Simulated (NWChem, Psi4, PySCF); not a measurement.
How long does MP2 take for SnBrF?

SnBrF (SMILES [F][Sn][Br]) has 3 atoms, and is taken here as neutral and with spin multiplicity 1. A run at the MP2/def2-TZVPPD level (153 basis functions) took 89 s in PySCF, on 1 thread of an Arm Neoverse V1.

Neighbour distances: Sn–Br 2.51 Å, Sn–F 1.94 Å. Single points, computed with PySCF 2.14.0.

Method  Basis                        Energy (hartree)  Correlation energy (hartree)  HOMO–LUMO gap (eV)  Dipole (D)  Wall time  Hardware                         Notes
BP86    def2-SVP (72 functions)      −2888.39254       –                             3.22                2.98        23 s       1 thread, Intel Xeon at 2.7 GHz  core potential; also forces
TPSS    STO-3G (50 functions)        −8609.42741       –                             2.69                1.87        16 s       1 thread, Intel Xeon at 2.7 GHz  also forces
HF      def2-SVP (72 functions)      −2884.90102       –                             10.01               3.75        5.7 s      1 thread, Intel Xeon at 2.7 GHz  core potential; also forces
B3LYP   3-21G (62 functions)         −8660.02149       –                             4.25                2.86        17 s       1 thread, Intel Xeon at 2.7 GHz  also forces
PBE0    def2-SVP (72 functions)      −2887.61160       –                             5.00                3.30        17 s       1 thread, Intel Xeon at 2.7 GHz  core potential; also forces
MP2     3-21G (62 functions)         −8781.90508       −0.19301                      –                   –           1.3 s      1 thread, Arm Neoverse V1        28 frozen orbitals; sfX2C
MP2     def2-TZVPPD (153 functions)  −2886.19240       −0.83195                      –                   –           89 s       1 thread, Arm Neoverse V1        14 frozen orbitals; core potential; also forces

At the same numerical settings on the same kind of machine, PBE0/def2-SVP took about 0.75 times as long as BP86/def2-SVP. A ratio under one can come from fewer iterations or a quieter host. No ratio to BP86/def2-SVP is drawn for the other higher levels, since the runs differ in hardware or settings.

The geometry is the same as above. Single points with forces, run with NWChem 7.3.0. Each one ran with 1 thread of an Intel Xeon Platinum 8259CL (Cascade Lake).

Method  Basis                    Energy (hartree)  HOMO–LUMO gap (eV)  Dipole (D)  Notes
BP86    def2-SVP (72 functions)  −2888.39254       –                   –           core potential
TPSS    STO-3G (50 functions)    −8609.42741       2.69                1.87
HF      def2-SVP (72 functions)  −2884.90102       –                   –           core potential
PBE0    def2-SVP (72 functions)  −2887.61160       –                   3.31        core potential

The geometry is the same as above. Single point, run with Psi4 1.11. Settings: def2-SVPD (96 functions); core potential; density fitting for correlation. B2PLYP (14 frozen orbitals) on 1 thread of an Intel Xeon 6975P-C (Granite Rapids). Result: energy −2887.28458 hartree.

The MP2/def2-TZVPPD run was launched with:
    OMP_NUM_THREADS=1 python calc.py

Times are wall-clock times, each measured once on a shared host, where other jobs can slow it. Results belong to these settings; their convergence is not shown here.
